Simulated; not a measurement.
# GaAsH6 at 3 levels of theory: results, times and hardware

GaAsH6 has 8 atoms, and is taken here as neutral and with spin multiplicity 3, which need not be its ground state. A run at the PBE0-D4/def2-TZVP level (132 basis functions) finished in 3.5 s, on 4 threads of an Intel Xeon 6975P-C (Granite Rapids). Every run below took under ten seconds.

Neighbour distances: Ga–As 2.71 Å, As–H 1.51 Å, Ga–H 1.57 to 1.58 Å. Single points, computed with an electronic-structure code. Settings: def2-TZVP (132 functions); unrestricted; no search from other starts. Each run used 4 threads of an Intel Xeon 6975P-C (Granite Rapids).

| Method | Energy (hartree) | Wall time | Notes |
| --- | --- | --- | --- |
| PBE-D4 | −4163.44794 | 1.3 s | started from an earlier run |
| r²SCAN-D4 | −4164.05734 | 5.5 s | started from an earlier run |
| PBE0-D4 | −4163.54495 | 3.5 s |  |

No ratio to PBE-D4 is drawn for r²SCAN-D4 or PBE0-D4, because of different settings or a start from an earlier run.

The PBE0-D4 run was launched with `dft run in.yaml --threads 4 --pin off --events-out ev --progress --plain --max-ram 3916MiB`.

Each time is the wall time of a single run on a shared host, where other jobs can slow it. The program was a development build of December 2026, and later builds may differ in speed. Results belong to these settings; their convergence is not shown here.
